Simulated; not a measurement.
# WMnS4: results and run times by method

The system is a crystal of composition WMnS4. A run at the r²SCAN level (6 atoms, 8×8×8 k mesh) took 3.0 min, on 1 thread of an Intel Xeon Platinum 8259CL (Cascade Lake). Every run below took under ten minutes.

Cell: 6 atoms, space group P-43m, edges of 5.282 Å, angles of 90°, 24.56 Å³ per atom. Single points with forces, stress and populations, computed with an electronic-structure code. Settings: an 8×8×8 k mesh; spin-polarised. Each one ran with 1 thread of an Intel Xeon Platinum 8259CL (Cascade Lake).

| Method | Basis | Gap (eV) | Pressure (GPa) | Largest force (eV/Å) | Net moment (μB) | Wall time | Notes |
| --- | --- | --- | --- | --- | --- | --- | --- |
| PBE | PAW, 420 eV | 0.28 | 0.0 | 0.006 | 5.00 | 6.0 min | also bands on a path, DOS, Bader charges and fields on a grid |
| r²SCAN | PAW, 500 eV | 0.71 | −1.0 | 0.491 | 5.00 | 3.0 min |  |

No cost ratio is given, since the runs differ in settings.

The r²SCAN run was launched with `dft run input.yaml --threads 1 --pin off --max-ram 2560MiB --backend cpu --events-out ev --progress --plain --runs-dir out`.

Each time is the wall time of a single run on a host shared with other jobs, which makes it rough. The program was a development build of December 2026, and later builds may differ in speed. With spin, its times can include a search for a lower state. Gaps are read on the k mesh, which can miss the band edges. Some runs may not have reached the lowest state. The results hold for the settings shown, and need not be converged.
